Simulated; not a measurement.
Timings for Li31F32: PBEsol and HSE06

The system is a supercell of composition Li31F32 with a charge of +1 per cell. A run at the HSE06 level (63 atoms, 1×1×1 shifted k mesh) needed 16 min, on 7 threads of an Arm Neoverse V2.

Cell: 63 atoms, edges of 8.015 Å, angles of 90°, 8.17 Å³ per atom. Single point with forces, populations and analysis of states, run with an electronic-structure code. Settings: plane waves to 420 eV with PAW; a 1×1×1 shifted k mesh; spin-polarised; symmetry off. HSE06 took 16 min on 7 threads of an Arm Neoverse V2. Result: gap 0.42 eV, largest force 0.176 eV/Å, net moment 2.00 μB.

At one k point in this cell, the results of HSE06 may be off.

Starting cell: 63 atoms, edges of 8.015 Å, angles of 90°, 8.17 Å³ per atom. Its atoms' positions may differ from those above. Relaxation of the atoms, computed with an electronic-structure code. Further output: populations. Settings: plane waves to 420 eV with PAW; a 1×1×1 shifted k mesh; spin-polarised; symmetry off. PBEsol took 63 s on 7 threads of an Arm Neoverse V2. Result: gap 0.02 eV, net moment 2.00 μB.

The HSE06 run was launched with:
    dft run in.yaml --threads 7 --pin off --max-ram 26600MiB --runs-dir r --events-out ev --progress --plain

Times are wall-clock times, each measured once on a shared host, where other jobs can slow it. The program was a development build of December 2026, and later builds may differ in speed. With spin, its times can include a search for a lower state. Gaps lie between the cell's highest filled and lowest empty level on the k mesh. The 1×1×1 mesh is coarse, and a denser one would cost more. The results hold for the settings shown, and need not be converged.
